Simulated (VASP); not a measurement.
# How long does r²SCAN take for ThN?

The system is a crystal of composition ThN. A run at the r²SCAN level (2 atoms, 12×12×10 k mesh) finished in 12 min in VASP, with 1 MPI rank on an Intel Xeon.

Cell: 2 atoms, space group P-6m2, edges of 3.494, 3.494 and 3.279 Å, angles of 90°, 90° and 120°, 17.33 Å³ per atom. Single point with forces and stress, computed with VASP 6.6.1. Settings: plane waves to 600 eV with PAW (N, Th); a 6×6×6 k mesh; no spin polarisation. PBE took 26 s with 1 MPI rank on an Intel Xeon Platinum 8481C (Sapphire Rapids). Result: no gap, pressure −0.1 GPa.

Another cell: 2 atoms, edges of 3.492, 3.461 and 3.269 Å, angles of 90°, 90° and 119.1°, 17.26 Å³ per atom. Single point with forces and stress, run with VASP 6.6.1. Settings: plane waves to 800 eV with PAW (N, Th); a 12×12×10 k mesh; no spin polarisation. r²SCAN took 12 min with 1 MPI rank on an Intel Xeon. Result: no gap, pressure 0.3 GPa, largest force 0.016 eV/Å.

The time of r²SCAN includes a first step with PBE, which took 3.1 min.

Each step of the r²SCAN run was launched with `mpirun -np 1 vasp_std > vasp.out`.

Times are wall-clock times, each measured once on a shared host, where other jobs can slow it. Results belong to these settings; their convergence is not shown here.
